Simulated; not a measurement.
# What PBEsol and HSE06 cost for Si31C32Sb

The system is a supercell of composition Si31C32Sb with a charge of −1 per cell. A run at the HSE06 level (64 atoms, 1×1×1 shifted k mesh) needed 2.4 min, on 7 threads of an Arm Neoverse V2. Every run below took under five minutes.

Cell: 64 atoms, edges of 8.714 Å, angles of 90°, 10.34 Å³ per atom. Single point with forces, populations and analysis of states, run with an electronic-structure code. Settings: plane waves to 420 eV with PAW; a 1×1×1 shifted k mesh; no spin polarisation; symmetry off. HSE06 took 2.4 min on 7 threads of an Arm Neoverse V2. Result: largest force 0.167 eV/Å.

At one k point in this cell, the results of HSE06 may be off.

Starting cell: 64 atoms, edges of 8.714 Å, angles of 90°, 10.34 Å³ per atom. Its atoms' positions may differ from those above. Relaxation of the atoms, computed with an electronic-structure code. Further output: populations. Settings: plane waves to 420 eV with PAW; a 1×1×1 shifted k mesh; no spin polarisation; symmetry off. PBEsol took 35 s on 7 threads of an Arm Neoverse V2. Result: gap 0.09 eV.

The HSE06 run was launched with `dft run in.yaml --threads 7 --pin off --max-ram 13300MiB --runs-dir r --events-out ev --progress --plain`.

Each time is the wall time of a single run on a shared host, where other jobs can slow it. The times of the program are those of a development build of December 2026. Gaps lie between the cell's highest filled and lowest empty level on the k mesh. The 1×1×1 mesh is coarse, and a denser one would cost more. The results hold for the settings shown, and need not be converged.
